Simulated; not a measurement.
The cost of calculations on C3H6AlFSi

C3H6AlFSi (SMILES C#C[SiH2][CH](F)[AlH2]) has 12 atoms, and is taken here as neutral and with spin multiplicity 1. A run at the CCSD(T)/def2-TZVPP level (292 basis functions) took 5.0 min, on 4 threads of an Arm Neoverse V1.

Neighbour distances include: Si–C 1.86 to 1.87 Å, Al–C 2.03 Å, C–F 1.41 Å, C–C 1.21 Å. Single points, computed with an electronic-structure code. Hardware for each run: 4 threads of an Arm Neoverse V1.

Method     Basis                       Energy (hartree)  Correlation energy (hartree)  HOMO–LUMO gap (eV)  Dipole (D)  Wall time  Notes
PBE-D4     def2-TZVPP (292 functions)  −749.17572        –                             3.88                1.99        3.6 s      also forces
r²SCAN-D4  def2-TZVPP (292 functions)  −749.54456        –                             4.31                2.12        7.0 s      also forces
B3LYP-D4   def2-TZVPP (292 functions)  −749.77787        –                             5.69                2.20        7.0 s      also forces
PBE0-D4    def2-TZVPP (292 functions)  −749.23683        –                             6.08                –           4.4 s
ωB97X-V    def2-TZVPP (292 functions)  −749.55739        –                             10.55               –           12 s
B2PLYP     def2-TZVPP (292 functions)  −749.31294        –                             –                   –           8.5 s      14 frozen orbitals
MP2        def2-QZVPP (548 functions)  −748.42483        −0.99140                      –                   –           35 s       14 frozen orbitals
CCSD(T)    def2-TZVPP (292 functions)  −748.41724        −1.00913                      –                   –           5.0 min    14 frozen orbitals

With matching settings and hardware, r²SCAN-D4/def2-TZVPP took about 1.9 times as long as PBE-D4/def2-TZVPP, and B3LYP-D4/def2-TZVPP about 1.9 times. No ratio to PBE-D4/def2-TZVPP is drawn for the other higher levels, since the runs differ in settings.

The CCSD(T)/def2-TZVPP run was launched with:
    dft run in.yaml --threads 4 --pin off --events-out ev --progress --plain --max-ram 10444MiB

Times are wall-clock times, each measured once on a shared host, where other jobs can slow it. The program was a development build of December 2026, and later builds may differ in speed. Unless noted, its times include a search for a lower state from other starts. Results belong to these settings; their convergence is not shown here.
